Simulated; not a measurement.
# How long does r²SCAN take for RbAu?

The system is a crystal of composition RbAu. A relaxation of cell and atoms at the r²SCAN+rVV10 level (4 atoms, 6×6×4 k mesh) took 28 s, on 2 threads of an AMD EPYC 9R45 (Zen 5). Every run below took under a minute.

Starting cell: 4 atoms, space group P6_3/mmc, edges of 5.864, 5.864 and 6.829 Å, angles of 90°, 90° and 120°, 50.85 Å³ per atom. Relaxation of cell and atoms, computed with an electronic-structure code. Settings: plane waves to 500 eV with PAW; a 6×6×4 k mesh; no spin polarisation. r²SCAN+rVV10 took 28 s on 2 threads of an AMD EPYC 9R45 (Zen 5). Result: relaxed volume 50.41 Å³/atom, gap 3.02 eV.

Starting cell: 4 atoms, space group P6_3mc, edges of 4.616, 4.616 and 7.497 Å, angles of 90°, 90° and 120°, 34.58 Å³ per atom. Relaxation of cell and atoms, run with an electronic-structure code. Further output: fields on a grid. Settings: plane waves to 420 eV with PAW; a 6×6×4 k mesh; no spin polarisation. PBEsol took 32 s on 2 threads of an AMD EPYC 9R45 (Zen 5). Result: relaxed volume 50.85 Å³/atom, gap 2.82 eV.

The r²SCAN+rVV10 run was launched with `dft run input.yaml --threads 2 --pin off --max-ram 2211MiB --backend cpu --events-out ev --progress --plain --runs-dir out`.

Times are wall-clock times, each measured once on a host shared with other jobs, which makes it rough. The program was a development build of December 2026, and later builds may differ in speed. Gaps are read on the k mesh, which can miss the band edges. The results hold for the settings shown, and need not be converged.
